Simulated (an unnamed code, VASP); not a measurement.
# ScAl: results and run times by method

The system is a crystal of composition ScAl. A run at the HSE06 level (2 atoms, 6×6×6 k mesh) finished in 23 min in VASP, with 1 MPI rank on an Intel Xeon Platinum 8375C (Ice Lake).

Cell: 2 atoms, space group Pm-3m, edges of 3.370 Å, angles of 90°, 19.14 Å³ per atom. Single points, run with VASP 6.6.1. Settings: a 6×6×6 k mesh; no spin polarisation.
- PBE (plane waves to 520 eV with PAW (Al, Sc_sv); also fields on a grid): 5.8 s with 1 MPI rank on an Intel Xeon 6975P-C (Granite Rapids); no gap, pressure 0.7 GPa
- r²SCAN (plane waves to 520 eV with PAW (Al, Sc_sv)): 37 s with 1 MPI rank on an Intel Xeon Platinum 8488C (Sapphire Rapids); no gap, pressure 0.3 GPa
- HSE06 (plane waves to 400 eV with PAW (Al, Sc_sv)): 23 min with 1 MPI rank on an Intel Xeon Platinum 8375C (Ice Lake); no gap, pressure −0.1 GPa

No ratio to PBE is drawn for r²SCAN or HSE06, since the runs differ in hardware and settings. The times of r²SCAN and HSE06 include a first step with PBE, which took 11 s and 5.3 s.

The starting cell is the same as above. Relaxations of cell and atoms, computed with the unnamed code. Settings: no spin polarisation. Each run used 1 thread of an Arm Neoverse V1.
- PBE (all-electron LAPW; 8×8×8 mesh): relaxed volume 19.29 Å³/atom, no gap
- r²SCAN (plane waves to 500 eV with PAW; 12×12×12 mesh; also fields on a grid): relaxed volume 19.12 Å³/atom, no gap

Each step of the HSE06 run was launched with `mpirun -np 1 vasp_std > vasp.out`.

Times are wall-clock times, each measured once on a host shared with other jobs, which makes it rough. The unnamed code was a development build of December 2026. The results hold for the settings shown, and need not be converged.
